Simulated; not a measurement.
# How long does CCSD(T) take for C2H8FPSi?

C2H8FPSi (SMILES C[Si](C)(F)P) has 13 atoms, and is taken here as neutral and with spin multiplicity 1. A run at the CCSD(T)/def2-TZVPP level (289 basis functions) needed 5.0 min, on 4 threads of an Arm Neoverse V1.

Neighbour distances include: Si–P 2.25 Å, Si–F 1.61 Å, Si–C 1.86 Å, P–H 1.42 Å. Single points, run with an electronic-structure code. Each one ran with 4 threads of an Arm Neoverse V1.

| Method | Basis | Energy (hartree) | Correlation energy (hartree) | HOMO–LUMO gap (eV) | Dipole (D) | Wall time | Notes |
| --- | --- | --- | --- | --- | --- | --- | --- |
| LDA | def2-TZVPP (289 functions) | −808.07360 | – | 5.86 | – | 1.7 s |  |
| BLYP-D4 | def2-TZVPP (289 functions) | −811.86547 | – | 5.85 | – | 2.7 s |  |
| B97M-V | def2-TZVPP (289 functions) | −811.72330 | – | 6.38 | – | 13 s |  |
| r²SCAN-D4 | def2-TZVPP (289 functions) | −811.77384 | – | 6.41 | 1.33 | 6.5 s | also forces |
| HSE06-D4 | def2-TZVPP (289 functions) | −811.45141 | – | 7.15 | – | 4.7 s |  |
| PBE0-D4 | def2-TZVPP (289 functions) | −811.47512 | – | 7.93 | – | 4.3 s |  |
| r²SCANh-D4 | def2-TZVPP (289 functions) | −811.76294 | – | 7.15 | – | 8.0 s |  |
| PBE-QIDH | def2-TZVPP (289 functions) | −811.27530 | – | – | – | 8.0 s | 13 frozen orbitals |
| MP2 | def2-QZVPP (551 functions) | −810.68578 | −0.95451 | – | – | 34 s | 13 frozen orbitals |
| RPA@PBE | def2-TZVPP (289 functions) | −811.13253 | −1.49066 | – | – | 7.5 s | 13 frozen orbitals |
| CCSD(T) | def2-TZVPP (289 functions) | −810.68114 | −0.97744 | – | – | 5.0 min | 13 frozen orbitals |

With matching settings and hardware, PBE-QIDH/def2-TZVPP took about 4.7 times as long as LDA/def2-TZVPP, RPA@PBE/def2-TZVPP about 4.4 times and CCSD(T)/def2-TZVPP about 180 times. No ratio to LDA/def2-TZVPP is drawn for r²SCAN-D4/def2-TZVPP or MP2/def2-QZVPP, since the runs differ in settings.

The CCSD(T)/def2-TZVPP run was launched with `dft run in.yaml --threads 4 --pin off --events-out ev --progress --plain --max-ram 10444MiB`.

Times are wall-clock times, each measured once on a host shared with other jobs, which makes it rough. The program was a development build of December 2026, and later builds may differ in speed. Unless noted, its times include a search for a lower state from other starts. The results hold for the settings shown, and need not be converged.
